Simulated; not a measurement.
# What HF and r²SCAN cost for BGe2H4Cl

BGe2H4Cl (SMILES [BH2][GeH2][Ge][Cl]) has 8 atoms, and is taken here as neutral and with spin multiplicity 1. A run at the r²SCAN-D4/def2-SVP level (116 basis functions) took 1.8 s, on 2 threads of an Arm Neoverse V2. Every run below took under ten seconds.

Neighbour distances include: Ge–Ge 2.55 Å, Ge–Cl 2.13 Å, B–Ge 1.98 Å, Ge–H 1.52 Å. Single points, run with an electronic-structure code. Each run used 2 threads of an Arm Neoverse V2.

| Method | Basis | Energy (hartree) | Wall time | Notes |
| --- | --- | --- | --- | --- |
| r²SCAN-D4 | def2-SVP (116 functions) | −4640.69991 | 1.8 s | no search from other starts |
| HF | STO-3G (54 functions) | −4584.80863 | 0.28 s |  |

No ratio is drawn from the two times, since the runs differ in settings.

The r²SCAN-D4/def2-SVP run was launched with `dft run input.yaml --threads 2 --pin off --max-ram 4350MiB --events-out events.jsonl --progress --plain --runs-dir runs`.

Times are wall-clock times, each measured once on a shared host, where other jobs can slow it. The program was a development build of December 2026, and later builds may differ in speed. Unless noted, its times include a search for a lower state from other starts. The results hold for the settings shown, and need not be converged.
